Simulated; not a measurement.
# Timings for CH7GaOSi: LDA and ωB97M-V

CH7GaOSi (SMILES [SiH3]C[O][GaH2]) has 11 atoms, and is taken here as neutral and with spin multiplicity 3, which need not be its ground state. A run at the ωB97M-V/x2c-TZVPPall level (250 basis functions) took 3.5 min, on 4 threads of an Arm Neoverse V1.

Neighbour distances include: Ga–O 1.78 Å, Si–C 1.90 Å, C–O 1.41 Å, Ga–H 1.55 to 1.56 Å. Single points, run with an electronic-structure code. Settings: unrestricted. Hardware for each run: 4 threads of an Arm Neoverse V1.

| Method | Basis | Energy (hartree) | Dipole (D) | Wall time | Notes |
| --- | --- | --- | --- | --- | --- |
| LDA | 6-31G (72 functions) | −2326.12592 | – | 1.7 s |  |
| ωB97M-V | x2c-TZVPPall (250 functions) | −2351.18842 | 5.55 | 3.5 min | also forces |

No cost ratio is given, since the runs differ in settings.

The ωB97M-V/x2c-TZVPPall run was launched with `dft run in.yaml --threads 4 --pin off --events-out ev --progress --plain --max-ram 10444MiB`.

Each time is the wall time of a single run on a host shared with other jobs, which makes it rough. The times of the program are those of a development build of December 2026. Unless noted, its times include a search for a lower state from other starts. Results belong to these settings; their convergence is not shown here.
